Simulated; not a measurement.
# AlSiNH6Cl: results and run times by method

AlSiNH6Cl (SMILES [NH3+][SiH2][AlH][Cl]) has 10 atoms, and is taken here with a charge of +1 and with spin multiplicity 1. A run at the r²SCAN-D4/def2-SVP level (98 basis functions) finished in 0.90 s, on 2 threads of an Intel Xeon 6975P-C (Granite Rapids). Every run below took under ten seconds.

Neighbour distances include: Al–Cl 2.01 Å, Al–Si 2.48 Å, Si–N 2.01 Å, Si–H 1.48 Å. Single points, computed with an electronic-structure code. Hardware for each run: 2 threads of an Intel Xeon 6975P-C (Granite Rapids).

| Method | Basis | Energy (hartree) | HOMO–LUMO gap (eV) | Wall time | Notes |
| --- | --- | --- | --- | --- | --- |
| r²SCAN-D4 | def2-SVP (98 functions) | −1049.83975 | 4.86 | 0.90 s | no search from other starts |
| HF | STO-3G (38 functions) | −1036.40653 | – | 0.10 s |  |

No cost ratio is given, since the runs differ in settings.

The r²SCAN-D4/def2-SVP run was launched with `dft run input.yaml --threads 2 --pin off --max-ram 4350MiB --events-out events.jsonl --progress --plain --runs-dir runs`.

Each time is the wall time of a single run on a host shared with other jobs, which makes it rough. The program was a development build of December 2026, and later builds may differ in speed. Unless noted, its times include a search for a lower state from other starts. Results belong to these settings; their convergence is not shown here.
